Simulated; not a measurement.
What HF and r²SCAN cost for VNH4O3

VNH4O3 has 9 atoms, and is taken here as neutral and with spin multiplicity 1. A run at the r²SCAN-D4/def2-SVP level (107 basis functions) took 1.7 s, on 2 threads of an Intel Xeon Platinum 8375C (Ice Lake).

Neighbour distances: V–O 1.54 to 2.20 Å, V–N 1.62 Å, O–H 0.96 to 0.97 Å, N–H 1.02 Å. Single points, computed with an electronic-structure code. Each run used 2 threads of an Intel Xeon Platinum 8375C (Ice Lake).

Method     Basis                     Energy (hartree)  HOMO–LUMO gap (eV)  Wall time  Notes
r²SCAN-D4  def2-SVP (107 functions)  −1226.42159       3.19                1.7 s      no search from other starts
HF         STO-3G (42 functions)     −1210.81900       –                   0.30 s

No cost ratio is given, since the runs differ in settings.

The r²SCAN-D4/def2-SVP run was launched with:
    dft run input.yaml --threads 2 --pin off --max-ram 5220MiB --events-out events.jsonl --progress --plain --runs-dir runs

Times are wall-clock times, each measured once on a shared host, where other jobs can slow it. The times of the program are those of a development build of December 2026. Unless noted, its times include a search for a lower state from other starts. Results belong to these settings; their convergence is not shown here.
